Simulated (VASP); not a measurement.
# Timings for SiC3: PBE and r²SCAN

The system is a crystal of composition SiC3. A run at the r²SCAN level (4 atoms, 6×6×10 k mesh) needed 28 min in VASP, with 1 MPI rank on an AMD EPYC (Zen 3).

Cell: 4 atoms, space group P4/mmm, edges of 5.610, 5.610 and 3.056 Å, angles of 90°, 24.05 Å³ per atom. Single points with forces and stress, run with VASP 6.6.1. Settings: no spin polarisation.

| Method | Basis | k mesh | Gap (eV) | Pressure (GPa) | Largest force (eV/Å) | Wall time | Hardware | Notes |
| --- | --- | --- | --- | --- | --- | --- | --- | --- |
| PBE | PAW (C, Si), 600 eV | 14×14×14 | 1.15 | −0.1 | 0.063 | 3.1 min | 1 MPI rank, Intel Xeon |  |
| r²SCAN | PAW (C, Si), 660 eV | 6×6×10 | 1.20 | −2.1 | 0.399 | 28 min | 1 MPI rank, AMD EPYC (Zen 3) | symmetry off |

No cost ratio is given, since the runs differ in hardware and settings. The time of r²SCAN includes a first step with PBE, which took 8.3 min.

Each step of the r²SCAN run was launched with `mpirun -np 1 vasp_std > vasp.out`.

Times are wall-clock times, each measured once on a host shared with other jobs, which makes it rough. Gaps are read on the k mesh, which can miss the band edges. Results belong to these settings; their convergence is not shown here.
